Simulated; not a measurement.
# LaCu4: results and run times by method

LaCu4 has 5 atoms, and is taken here as neutral and with spin multiplicity 4, which need not be its ground state. A run at the MP2/def2-TZVP level (220 basis functions) took 27 s, on 4 threads of an Arm Neoverse V1, building on an earlier run. Every run below took under five minutes.

Neighbour distances: La–Cu 2.85 to 2.86 Å, Cu–Cu 2.34 to 2.37 Å. Single points, run with an electronic-structure code. Settings: def2-TZVP (220 functions); unrestricted; no search from other starts; core potential; started from an earlier run. Hardware for each run: 4 threads of an Arm Neoverse V1.

| Method | Energy (hartree) | Correlation energy (hartree) | Wall time | Notes |
| --- | --- | --- | --- | --- |
| PBE-D4 | −6592.81767 | – | 14 s |  |
| r²SCAN-D4 | −6593.71228 | – | 87 s |  |
| PBE0-D4 | −6592.74088 | – | 38 s |  |
| PBE-QIDH | −6591.50253 | – | 50 s | 36 frozen orbitals |
| MP2 | −6588.84288 | −2.01393 | 27 s | 36 frozen orbitals |

No ratio to PBE-D4 is drawn for the higher levels, because of a start from an earlier run.

The MP2 run was launched with `dft run in.yaml --threads 4 --pin off --events-out ev --progress --plain --max-ram 4787MiB`.

Each time is the wall time of a single run on a shared host, where other jobs can slow it. The program was a development build of December 2026, and later builds may differ in speed. Results belong to these settings; their convergence is not shown here.
